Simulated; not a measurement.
Timings for CH7AlN2O: PBE and B3LYP

CH7AlN2O (SMILES N[CH2][Al]([NH2])[OH]) has 12 atoms, and is taken here as neutral and with spin multiplicity 1. A geometry optimisation at the B3LYP-D4/6-31G level (63 basis functions) finished in 2.3 min, on 1 thread of an Arm Neoverse V1. Every run below took under five minutes.

Neighbour distances at the start include: Al–O 1.83 Å, Al–N 1.99 Å, Al–C 1.98 Å, C–N 1.39 Å. Geometry optimisations, computed with an electronic-structure code.

Method    Basis                     Energy (hartree)  Dipole (D)  Wall time  Hardware                    Notes
PBE-D4    def2-SVP (109 functions)  −468.91021        1.80        46 s       4 threads, Arm Neoverse V2
B3LYP-D4  6-31G (63 functions)      −469.49600        1.83        2.3 min    1 thread, Arm Neoverse V1   no search from other starts

No cost ratio is given, since the runs differ in hardware and settings.

The B3LYP-D4/6-31G run was launched with:
    dft run input.yaml --threads 1 --pin off --max-ram 2048MiB --backend cpu --events-out ev --progress --plain --runs-dir out

Each time is the wall time of a single run on a host shared with other jobs, which makes it rough. The program was a development build of December 2026, and later builds may differ in speed. Unless noted, its times include a search for a lower state from other starts. The results hold for the settings shown, and need not be converged.
